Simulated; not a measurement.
The cost of calculations on C2H8AlGaO

C2H8AlGaO has 13 atoms, and is taken here with a charge of +1 and with spin multiplicity 2. A run at the CCSD(T)/def2-TZVPP level (295 basis functions) needed 41 s, on one NVIDIA H100 GPU and 2 threads of an AMD EPYC 7R13 (Zen 3). Every run below took under a minute.

Neighbour distances include: Ga–Al 2.49 Å, Ga–O 2.22 Å, Al–C 2.01 Å, C–O 1.41 to 1.45 Å. Single points, run with an electronic-structure code. Settings: unrestricted. Each one ran with one NVIDIA H100 GPU and 2 threads of an AMD EPYC 7R13 (Zen 3).

Method     Basis                       Energy (hartree)  Correlation energy (hartree)  Wall time  Notes
PBE-D4     def2-TZVPP (295 functions)  −2322.64415       –                             5.5 s
r²SCAN-D4  def2-TZVPP (295 functions)  −2323.13573       –                             4.7 s
B3LYP-D4   def2-TZVPP (295 functions)  −2323.35507       –                             3.1 s
PBE0-D4    def2-TZVPP (295 functions)  −2322.71608       –                             2.6 s
ωB97M-V    def2-TZVPP (295 functions)  −2323.05370       –                             8.0 s
B2PLYP     def2-TZVPP (295 functions)  −2322.64423       –                             4.6 s      17 frozen orbitals
MP2        def2-QZVPP (570 functions)  −2321.38896       −1.16232                      18 s       17 frozen orbitals
CCSD(T)    def2-TZVPP (295 functions)  −2321.12240       −0.95128                      41 s       17 frozen orbitals

No ratio to PBE-D4/def2-TZVPP is drawn for the higher levels, because of different settings or searches for a lower state.

The CCSD(T)/def2-TZVPP run was launched with:
    dft run in.yaml --threads 2 --pin off --events-out ev --progress --plain --max-ram 31744MiB --backend cuda --devices 0, --max-vram 18GiB

Times are wall-clock times, each measured once on a host shared with other jobs, which makes it rough. Other jobs may have used the GPU too. The times of the program are those of a development build of December 2026. Unless noted, its times include a search for a lower state from other starts. The results hold for the settings shown, and need not be converged.
